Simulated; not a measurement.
C2H3Cl2NSi: results and run times by method

C2H3Cl2NSi has 9 atoms, and is taken here with a charge of +1 and with spin multiplicity 2. A run at the MP2/def2-QZVPP level (471 basis functions) needed 38 s, on one NVIDIA H100 GPU and 2 threads of an AMD EPYC 7R13 (Zen 3).

Neighbour distances: Si–Cl 2.03 Å, Si–C 1.84 to 1.85 Å, C–N 1.15 Å, C–H 1.09 Å. Single points, computed with an electronic-structure code. Settings: unrestricted.

Method     Basis                       Energy (hartree)  Correlation energy (hartree)  Wall time  Hardware                                            Notes
PBE-D4     def2-TZVPP (261 functions)  −1341.78582       –                             28 s       2 threads, AMD EPYC 7R13 (Zen 3)
r²SCAN-D4  def2-TZVPP (261 functions)  −1342.29936       –                             69 s       2 threads, AMD EPYC 7R13 (Zen 3)
B3LYP-D4   def2-TZVPP (261 functions)  −1342.51210       –                             1.8 min    2 threads, AMD EPYC 7R13 (Zen 3)
PBE0-D4    def2-TZVPP (261 functions)  −1341.86909       –                             87 s       2 threads, AMD EPYC 7R13 (Zen 3)
ωB97M-V    def2-TZVPP (261 functions)  −1342.32644       –                             2.2 min    2 threads, AMD EPYC 7R13 (Zen 3)
B2PLYP     def2-TZVPP (261 functions)  −1341.95616       –                             2.3 min    2 threads, AMD EPYC 7R13 (Zen 3)                    18 frozen orbitals
MP2        def2-QZVPP (471 functions)  −1340.71184       −1.00564                      38 s       1 × NVIDIA H100 + 2 threads, AMD EPYC 7R13 (Zen 3)  18 frozen orbitals

No ratio to PBE-D4/def2-TZVPP is drawn for the higher levels, because of different hardware or settings or searches for a lower state.

The MP2/def2-QZVPP run was launched with:
    dft run in.yaml --threads 2 --pin off --events-out ev --progress --plain --max-ram 22528MiB --backend cuda --devices 0, --max-vram 18GiB

Times are wall-clock times, each measured once on a host shared with other jobs, which makes it rough. Other jobs may have used the GPU too. The program was a development build of December 2026, and later builds may differ in speed. Unless noted, its times include a search for a lower state from other starts. The results hold for the settings shown, and need not be converged.
